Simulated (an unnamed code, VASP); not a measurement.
# What PBE0 cost for BaSi3

The system is a crystal of composition BaSi3. A run at the PBE0 level (4 atoms, 4×4×4 k mesh) took 23 s in the unnamed code, on 4 threads of an Arm Neoverse N1.

Cell: 4 atoms, space group Pm-3m, edges of 4.488 Å, angles of 90°, 22.60 Å³ per atom. Single points with forces, stress and populations, computed with the unnamed code. Settings: no spin polarisation.

| Method | Basis | k mesh | Gap (eV) | Pressure (GPa) | Wall time | Hardware | Notes |
| --- | --- | --- | --- | --- | --- | --- | --- |
| LDA | PAW, 420 eV | 8×8×8 | none | −3.5 | 1.8 s | 2 threads, Arm Neoverse V2 |  |
| PBEsol | PAW, 420 eV | 8×8×8 | none | −2.6 | 1.7 s | 2 threads, Arm Neoverse V2 |  |
| r²SCAN | PAW, 500 eV | 8×8×8 | none | 1.0 | 4.8 s | 2 threads, Arm Neoverse V2 | also fields on a grid |
| PBE0 | PAW, 420 eV | 4×4×4 | none | −2.4 | 23 s | 4 threads, Arm Neoverse N1 | also DOS and fields on a grid |

No ratio to LDA is drawn for r²SCAN or PBE0, since the runs differ in hardware or settings.

The cell is the same as above. Single points, computed with VASP 6.6.1. Settings: plane waves to 520 eV with PAW (Ba_sv, Si); no spin polarisation.

| Method | k mesh | Gap (eV) | Pressure (GPa) |
| --- | --- | --- | --- |
| PBE | 4×4×4 | none | −0.4 |
| r²SCAN | 8×8×8 | none | 1.8 |
| r²SCAN50 | 4×4×4 | none | −2.6 |

The PBE0 run was launched with `dft run input.yaml --threads 4 --pin off --max-ram 6144MiB --backend cpu --events-out ev --progress --plain --runs-dir out`.

Each time is the wall time of a single run on a shared host, where other jobs can slow it. The unnamed code was a development build of December 2026, and later builds may differ in speed. The results hold for the settings shown, and need not be converged.
